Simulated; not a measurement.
What HF and r²SCAN cost for CH3CuOSn

CH3CuOSn (SMILES [CH3][Sn][O][Cu]) has 7 atoms, and is taken here as neutral and with spin multiplicity 1. A run at the r²SCAN-D4/def2-SVP level (100 basis functions) finished in 2.3 s, on 2 threads of an Arm Neoverse V2. Every run below took under ten seconds.

Neighbour distances: Sn–O 1.98 Å, Sn–C 2.30 Å, Cu–O 1.72 Å, C–H 1.09 Å. Single points, computed with an electronic-structure code. Hardware for each run: 2 threads of an Arm Neoverse V2.

Method     Basis                     Energy (hartree)  Wall time  Notes
r²SCAN-D4  def2-SVP (100 functions)  −1969.61916       2.3 s      no search from other starts; core potential
HF         STO-3G (58 functions)     −7696.65279       6.9 s

No ratio is drawn from the two times, since the runs differ in settings.

The r²SCAN-D4/def2-SVP run was launched with:
    dft run input.yaml --threads 2 --pin off --max-ram 4350MiB --events-out events.jsonl --progress --plain --runs-dir runs

Times are wall-clock times, each measured once on a host shared with other jobs, which makes it rough. The times of the program are those of a development build of December 2026. Unless noted, its times include a search for a lower state from other starts. Results belong to these settings; their convergence is not shown here.
